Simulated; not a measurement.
# Timings for MnGa31As32: PBEsol and HSE06

The system is a supercell of composition MnGa31As32 with a charge of +3 per cell. A run at the HSE06 level (64 atoms, 1×1×1 shifted k mesh) needed 91 s, on one NVIDIA GB200 GPU and 8 threads of an Arm Neoverse V2. Every run below took under five minutes.

Cell: 64 atoms, edges of 11.320 Å, angles of 90°, 22.67 Å³ per atom. Single point with forces, populations and analysis of states, computed with an electronic-structure code. Settings: plane waves to 420 eV with PAW; a 1×1×1 shifted k mesh; spin-polarised; symmetry off; total moment held. HSE06 took 91 s on one NVIDIA GB200 GPU and 8 threads of an Arm Neoverse V2. Result: largest force 0.966 eV/Å.

At one k point in this cell, the results of HSE06 may be off. The forces show that the atoms are well away from equilibrium.

Starting cell: 64 atoms, edges of 11.320 Å, angles of 90°, 22.67 Å³ per atom. Its atoms' positions may differ from those above. Relaxation of the atoms, computed with an electronic-structure code. Further output: populations. Settings: plane waves to 420 eV with PAW; a 1×1×1 shifted k mesh; spin-polarised; symmetry off. PBEsol took 8.6 s on one NVIDIA GB200 GPU and 8 threads of an Arm Neoverse V2. Result: gap 0.16 eV, net moment 5.00 μB.

The HSE06 run was launched with `dft run in.yaml --threads 8 --pin off --max-ram 118750MiB --runs-dir r --events-out ev --progress --plain --backend cuda --devices 0, --max-vram 170GiB`.

Each time is the wall time of a single run on a host shared with other jobs, which makes it rough. Other jobs may have used the GPU too. The times of the program are those of a development build of December 2026. With spin, its times can include a search for a lower state. Gaps lie between the cell's highest filled and lowest empty level on the k mesh. The results hold for the settings shown, and need not be converged.
